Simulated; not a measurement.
Timings for CH4BN2: PBE, CCSD(T) and more

CH4BN2 has 8 atoms, and is taken here as neutral and with spin multiplicity 2. A run at the CCSD(T)/def2-SVP level (76 basis functions) finished in 16 s, on 1 thread of an Arm Neoverse V1. Every run below took under a minute.

Neighbour distances include: C–N 1.35 to 1.41 Å, B–N 1.51 Å, B–C 1.44 Å, N–H 1.01 to 1.03 Å. Single points, computed with an electronic-structure code. Settings: def2-SVP (76 functions); unrestricted. Hardware for each run: 1 thread of an Arm Neoverse V1.

Method   Energy (hartree)  Correlation energy (hartree)  Wall time  Notes
PBE      −174.43968        –                             2.6 s
r²SCAN   −174.55407        –                             6.3 s
HF       −173.56197        –                             0.99 s
B3LYP    −174.66004        –                             3.3 s
ωB97M-V  −174.57991        –                             13 s
MP2      −174.09966        −0.53769                      1.2 s      4 frozen orbitals
CCSD(T)  −174.15112        −0.58916                      16 s       4 frozen orbitals

No ratio to PBE is drawn for the higher levels, because of different settings or searches for a lower state. MP2 gives 91 % of the correlation energy of CCSD(T).

The CCSD(T) run was launched with:
    dft run run.yaml --threads 1 --pin off --max-ram 3480MiB --events-out events.jsonl --progress --plain --runs-dir runs

Each time is the wall time of a single run on a shared host, where other jobs can slow it. The times of the program are those of a development build of December 2026. Unless noted, its times include a search for a lower state from other starts. Results belong to these settings; their convergence is not shown here.
